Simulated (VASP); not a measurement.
# Mo3Pt at 3 levels of theory: results, times and hardware

The system is a crystal of composition Mo3Pt. A relaxation of cell and atoms at the r²SCAN level (8 atoms, 7×7×7 k mesh) took 6.3 min in VASP, with 4 MPI ranks on an Intel Xeon Platinum 8488C (Sapphire Rapids). Every run below took under ten minutes.

Starting cell: 8 atoms, space group Pm-3n, edges of 4.987 Å, angles of 90°, 15.50 Å³ per atom. Relaxations of cell and atoms, run with VASP 6.6.1. Settings: no spin polarisation.
- LDA (plane waves to 500 eV with PAW (Mo_sv, Pt); 4×4×4 mesh): 95 s with 1 MPI rank on an Intel Xeon; relaxed volume 15.08 Å³/atom, no gap
- PBEsol (plane waves to 500 eV with PAW (Mo_sv, Pt); 8×8×8 mesh): 7.2 min with 1 MPI rank on an AMD EPYC 9R45 (Zen 5); relaxed volume 15.24 Å³/atom, no gap
- r²SCAN (plane waves to 600 eV with PAW (Mo_sv, Pt); 7×7×7 mesh): 6.3 min with 4 MPI ranks on an Intel Xeon Platinum 8488C (Sapphire Rapids); relaxed volume 15.54 Å³/atom, no gap
- r²SCAN (plane waves to 600 eV with PAW (Mo_sv, Pt); 8×8×8 mesh): 9.1 min on one NVIDIA H100 GPU and 1 MPI rank on an Intel Xeon Platinum 8481C (Sapphire Rapids); relaxed volume 15.54 Å³/atom, no gap

No ratio to LDA is drawn for r²SCAN (CPU) or r²SCAN (GPU), since the runs differ in hardware and settings. The times of r²SCAN (CPU) and r²SCAN (GPU) include a first step with PBE, which took 46 s and 2.3 min. A busy host probably lengthened the run of r²SCAN (GPU).

Each step of the r²SCAN (CPU) run was launched with `mpirun -np 4 vasp_std > vasp.out`.

Each time is the wall time of a single run on a shared host, where other jobs can slow it. Other jobs may have used the GPU too. Results belong to these settings; their convergence is not shown here.
